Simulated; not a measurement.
# How long does CCSD(T) take for C3H11GaO2Si?

C3H11GaO2Si (SMILES CCO[CH]([GaH2])O[SiH3]) has 18 atoms, and is taken here as neutral and with spin multiplicity 1. A run at the CCSD(T)/def2-TZVPP level (399 basis functions) finished in 23 s, on one NVIDIA H100 GPU and 2 threads of an AMD EPYC 7R13 (Zen 3). Every run below took under a minute.

Neighbour distances include: Ga–C 2.03 Å, Si–O 1.63 Å, C–O 1.39 to 1.44 Å, C–C 1.51 Å. Single points, computed with an electronic-structure code. Each run used one NVIDIA H100 GPU and 2 threads of an AMD EPYC 7R13 (Zen 3).

| Method | Basis | Energy (hartree) | Correlation energy (hartree) | HOMO–LUMO gap (eV) | Dipole (D) | Wall time | Notes |
| --- | --- | --- | --- | --- | --- | --- | --- |
| LDA | def2-TZVPP (399 functions) | −2479.43517 | – | 3.67 | – | 3.8 s |  |
| revPBE-D4 | def2-TZVPP (399 functions) | −2485.59156 | – | 3.89 | – | 4.0 s |  |
| B97M-V | def2-TZVPP (399 functions) | −2485.35872 | – | 4.32 | – | 4.3 s |  |
| r²SCAN-D4 | def2-TZVPP (399 functions) | −2485.65961 | – | 4.34 | 1.51 | 4.4 s | also forces |
| HSE06-D4 | def2-TZVPP (399 functions) | −2485.14420 | – | 5.14 | – | 6.0 s |  |
| LC-ωPBE | def2-TZVPP (399 functions) | −2485.34189 | – | 10.68 | – | 4.8 s |  |
| PBE0-D4 | def2-TZVPP (399 functions) | −2485.16683 | – | 5.91 | – | 3.8 s |  |
| PBE-QIDH | def2-TZVPP (399 functions) | −2484.69778 | – | – | – | 4.6 s | 19 frozen orbitals |
| MP2 | def2-QZVPP (774 functions) | −2483.76983 | −1.68425 | – | – | 12 s | 19 frozen orbitals |
| RPA@PBE | def2-TZVPP (399 functions) | −2484.13888 | −2.22576 | – | – | 4.6 s | 19 frozen orbitals |
| CCSD(T) | def2-TZVPP (399 functions) | −2483.49022 | −1.46701 | – | – | 23 s | 19 frozen orbitals |

No ratio to LDA/def2-TZVPP is drawn for the higher levels, because of different settings or a GPU on a shared host.

The CCSD(T)/def2-TZVPP run was launched with `dft run in.yaml --threads 2 --pin off --events-out ev --progress --plain --max-ram 22528MiB --backend cuda --devices 0, --max-vram 18GiB`.

Times are wall-clock times, each measured once on a shared host, where other jobs can slow it. Other jobs may have used the GPU too. The program was a development build of December 2026, and later builds may differ in speed. Unless noted, its times include a search for a lower state from other starts. The results hold for the settings shown, and need not be converged.
